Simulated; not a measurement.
# The cost of calculations on CHAlFN

CHAlFN (SMILES [F][Al]1[CH]=[N]1) has 5 atoms, and is taken here as neutral and with spin multiplicity 3, which need not be its ground state. A run at the B2PLYP/aug-pcseg-2 level (211 basis functions) needed 31 s, on 2 threads of an Arm Neoverse V1. Every run below took under a minute.

Neighbour distances include: Al–F 1.63 Å, Al–N 1.81 Å, Al–C 1.82 Å, C–N 1.30 Å. Single points, run with an electronic-structure code. Each one ran with 2 threads of an Arm Neoverse V1.
- LC-ωPBE (cc-pVTZ-DK, 138 functions; restricted open-shell): 13 s; energy −436.08504 hartree
- B2PLYP (aug-pcseg-2, 211 functions; 8 frozen orbitals; unrestricted; density fitting): 31 s; energy −435.50154 hartree

No ratio is drawn from the two times, since the runs differ in settings.

The B2PLYP/aug-pcseg-2 run was launched with `dft run in.yaml --threads 2 --pin off --events-out ev --progress --plain --max-ram 4352MiB`.

Each time is the wall time of a single run on a host shared with other jobs, which makes it rough. The program was a development build of December 2026, and later builds may differ in speed. Unless noted, its times include a search for a lower state from other starts. Results belong to these settings; their convergence is not shown here.
